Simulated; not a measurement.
# InHOBr2 at 5 levels of theory: results, times and hardware

InHOBr2 has 5 atoms, and is taken here with a charge of +1 and with spin multiplicity 2. A run at the MP2/def2-SVP level (109 basis functions) took 2.0 min, on 1 thread of an Arm Neoverse V2. Every run below took under five minutes.

Neighbour distances: In–Br 2.43 to 2.45 Å, In–O 1.96 Å, O–H 0.96 Å. Single points, computed with an electronic-structure code. Settings: def2-SVP (109 functions); unrestricted; core potential. Each one ran with 1 thread of an Arm Neoverse V2.

| Method | Energy (hartree) | Correlation energy (hartree) | Wall time | Notes |
| --- | --- | --- | --- | --- |
| PBE | −5412.48490 | – | 2.1 min |  |
| revPBE | −5412.91847 | – | 2.1 min |  |
| r²SCAN | −5413.34480 | – | 4.8 min |  |
| HF | −5408.55919 | – | 89 s |  |
| MP2 | −5409.23230 | −0.67311 | 2.0 min | 23 frozen orbitals |

No ratio to PBE is drawn for r²SCAN or MP2, because of searches for a lower state.

The MP2 run was launched with `dft run molecule.yaml --threads 1 --pin off --max-ram 2610MiB --events-out events.jsonl --progress --plain --runs-dir runs`.

Times are wall-clock times, each measured once on a host shared with other jobs, which makes it rough. The program was a development build of December 2026, and later builds may differ in speed. Unless noted, its times include a search for a lower state from other starts. Results belong to these settings; their convergence is not shown here.
